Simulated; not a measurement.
# What PBE and r²SCAN cost for YbAl2Ge2

The system is a crystal of composition YbAl2Ge2. A relaxation of cell and atoms at the r²SCAN level (5 atoms, 9×9×6 k mesh) needed 33 s, on 8 threads of an Arm Neoverse V2. Every run below took under a minute.

Starting cell: 5 atoms, space group P-3m1, edges of 4.193, 4.193 and 7.092 Å, angles of 90°, 90° and 120°, 21.60 Å³ per atom. Relaxations of cell and atoms, computed with an electronic-structure code. Settings: a 9×9×6 k mesh; no spin polarisation.

| Method | Basis | Relaxed volume (Å³/atom) | Gap (eV) | Wall time | Hardware | Notes |
| --- | --- | --- | --- | --- | --- | --- |
| PBE | PAW, 420 eV | 21.20 | none | 13 s | 8 threads, Arm Neoverse V1 |  |
| PBEsol | PAW, 420 eV | 20.30 | none | 14 s | 8 threads, Arm Neoverse V1 |  |
| r²SCAN | PAW, 500 eV | 20.79 | none | 33 s | 8 threads, Arm Neoverse V2 | also fields on a grid |

No ratio to PBE is drawn for r²SCAN, since the runs differ in hardware and settings.

The r²SCAN run was launched with `dft run input.yaml --threads 8 --pin off --max-ram 14336MiB --backend cpu --events-out ev --progress --plain --runs-dir out`.

Each time is the wall time of a single run on a shared host, where other jobs can slow it. The program was a development build of December 2026, and later builds may differ in speed. The results hold for the settings shown, and need not be converged.
